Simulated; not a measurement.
The cost of calculations on NbB8

NbB8 has 9 atoms, and is taken here with a charge of −1 and with spin multiplicity 3, which need not be its ground state. A run at the PBE0-D4/def2-TZVPD level (336 basis functions) needed 2.1 min, on 4 threads of an Arm Neoverse V1. Every run below took under five minutes.

Neighbour distances: Nb–B 2.06 Å, B–B 1.55 to 1.94 Å. Single points, computed with an electronic-structure code. Settings: def2-TZVPD (336 functions); unrestricted; no search from other starts; core potential. Hardware for each run: 4 threads of an Arm Neoverse V1.

Method     Energy (hartree)  Wall time  Notes
PBE-D4     −255.40137        35 s       started from an earlier run
r²SCAN-D4  −255.57362        93 s       started from an earlier run
PBE0-D4    −255.37956        2.1 min

No ratio to PBE-D4 is drawn for r²SCAN-D4 or PBE0-D4, because of different settings or a start from an earlier run.

The PBE0-D4 run was launched with:
    dft run in.yaml --threads 4 --pin off --events-out ev --progress --plain --max-ram 4787MiB

Times are wall-clock times, each measured once on a host shared with other jobs, which makes it rough. The program was a development build of December 2026, and later builds may differ in speed. The results hold for the settings shown, and need not be converged.
